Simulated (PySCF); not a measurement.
How long does CCSD(T) take for CH3F2LaO?

CH3F2LaO has 8 atoms, and is taken here as neutral and with spin multiplicity 1. A run at the CCSD(T)/def2-TZVP level (182 basis functions) finished in 11 min in PySCF, on 2 threads of an Intel Xeon 6975P-C (Granite Rapids).

Neighbour distances: La–F 2.16 Å, La–O 2.16 Å, C–O 1.39 Å, C–H 1.10 Å. Single points, computed with PySCF 2.14.0. Settings: density fitting; core potential. Each one ran with 2 threads of an Intel Xeon 6975P-C (Granite Rapids).

Method     Basis                       Energy (hartree)  Correlation energy (hartree)  HOMO–LUMO gap (eV)  Dipole (D)  Wall time  Notes
PBE-D4     def2-TZVPP (222 functions)  −346.46703        –                             3.57                3.94        12 s
SVWN5      def2-TZVPP (222 functions)  −344.52478        –                             3.66                3.96        10 s
r²SCAN-D4  def2-TZVPP (222 functions)  −346.63640        –                             4.38                4.07        32 s
B3LYP-D4   def2-TZVPP (222 functions)  −346.79165        –                             5.17                4.14        13 s
PBE0-D4    def2-TZVPP (222 functions)  −346.44248        –                             5.72                4.13        10 s
ωB97M-V    def2-TZVPP (222 functions)  −346.58870        –                             9.05                4.19        75 s
B2PLYP     def2-TZVPP (222 functions)  −346.49235        –                             –                   –           13 s       4 frozen orbitals
MP2        def2-TZVPP (222 functions)  −346.03038        −1.16936                      –                   –           3.3 s      4 frozen orbitals
CCSD(T)    def2-TZVP (182 functions)   −346.03259        −1.18117                      –                   –           11 min     4 frozen orbitals

With matching settings and hardware, ωB97M-V/def2-TZVPP took about 6.1 times as long as PBE-D4/def2-TZVPP, B2PLYP/def2-TZVPP about 1.1 times and MP2/def2-TZVPP about 0.27 times. A ratio under one can come from fewer iterations or a quieter host. No ratio to PBE-D4/def2-TZVPP is drawn for CCSD(T)/def2-TZVP, since the runs differ in settings.

The CCSD(T)/def2-TZVP run was launched with:
    python input.py

Times are wall-clock times, each measured once on a host shared with other jobs, which makes it rough. Results belong to these settings; their convergence is not shown here.
